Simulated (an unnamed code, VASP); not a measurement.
Pb2S2: results and run times by method

The system is a slab of composition Pb2S2. A run at the HSE06 level (4 atoms, 4×4×1 k mesh) took 30 min in VASP, with 1 MPI rank on an AMD EPYC (Zen 5).

Cell: 4 atoms, edges of 4.217, 4.216 and 28.867 Å, angles of 90°. Single points with forces and stress, computed with VASP 6.6.1. Settings: a 4×4×1 k mesh; no spin polarisation.

Method  Basis                  Gap (eV)  Largest force (eV/Å)  Wall time  Hardware                      Notes
PBE     PAW (Pb_d, S), 400 eV  2.14      0.138                 2.1 min    1 MPI rank, Intel Xeon
r²SCAN  PAW (Pb_d, S), 440 eV  2.46      0.037                 8.5 min    1 MPI rank, Intel Xeon
HF      PAW (Pb_d, S), 400 eV  6.84      0.264                 2.8 h      1 MPI rank, AMD EPYC (Zen 5)
HSE06   PAW (Pb_d, S), 400 eV  2.75      0.096                 30 min     1 MPI rank, AMD EPYC (Zen 5)
PBE0    PAW (Pb_d, S), 400 eV  3.43      0.100                 29 min     1 MPI rank, AMD EPYC (Zen 5)  also fields on a grid

With matching settings and hardware, HSE06 took about 0.18 times as long as HF. A ratio under one can come from fewer iterations or a quieter host. No ratio to HF is drawn for PBE0, since the runs differ in settings. The gap is 0.61 eV wider with HSE06 than with PBE. The times of r²SCAN, HF, HSE06 and PBE0 include a first step with PBE, which took 2.4 min, 97 s, 1.7 min and 89 s.

Another structure of this composition, at the start: 4 atoms, edges of 4.248, 4.243 and 28.867 Å, angles of 90°. Relaxations of the atoms and part of the cell, computed with the unnamed code. Further output: fields on a grid. Settings: a 6×6×1 k mesh; no spin polarisation. Each run used 4 threads of an Arm Neoverse V2.

Method  Basis        Gap (eV)
PBEsol  PAW, 420 eV  2.02
r²SCAN  PAW, 500 eV  2.40

Each step of the HSE06 run was launched with:
    mpirun -np 1 vasp_std > vasp.out

Each time is the wall time of a single run on a host shared with other jobs, which makes it rough. Gaps lie between the cell's highest filled and lowest empty level on the k mesh. The results hold for the settings shown, and need not be converged.
